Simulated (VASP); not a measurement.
# The cost of calculations on EuPo

The system is a crystal of composition EuPo. A run at the r²SCAN level (2 atoms, 9×9×9 k mesh) took 20 min in VASP, with 1 MPI rank on an Intel Xeon Platinum 8488C (Sapphire Rapids).

Cell: 2 atoms, space group Fm-3m, edges of 4.752 Å, angles of 60°, 37.93 Å³ per atom. Single points with populations, run with VASP 6.6.1. Settings: a 9×9×9 k mesh; spin-polarised. Each run used 1 MPI rank on an Intel Xeon Platinum 8488C (Sapphire Rapids).
- LDA (plane waves to 600 eV with PAW (Eu, Po_d); also fields on a grid): 4.1 min; no gap, pressure −3.6 GPa, net moment 6.99 μB
- PBE (plane waves to 600 eV with PAW (Eu, Po_d); also fields on a grid): 3.7 min; no gap, pressure −0.2 GPa, net moment 7.00 μB
- r²SCAN (plane waves to 800 eV with PAW (Eu, Po_d)): 20 min; no gap, pressure −0.1 GPa, net moment 7.00 μB

No ratio to PBE is drawn for r²SCAN, since the runs differ in settings. The time of r²SCAN includes a first step with PBE, which took 7.2 min. A busy host probably lengthened the runs of LDA and r²SCAN.

Each step of the r²SCAN run was launched with `mpirun -np 1 vasp_std > vasp.out`.

Times are wall-clock times, each measured once on a host shared with other jobs, which makes it rough. The results hold for the settings shown, and need not be converged.
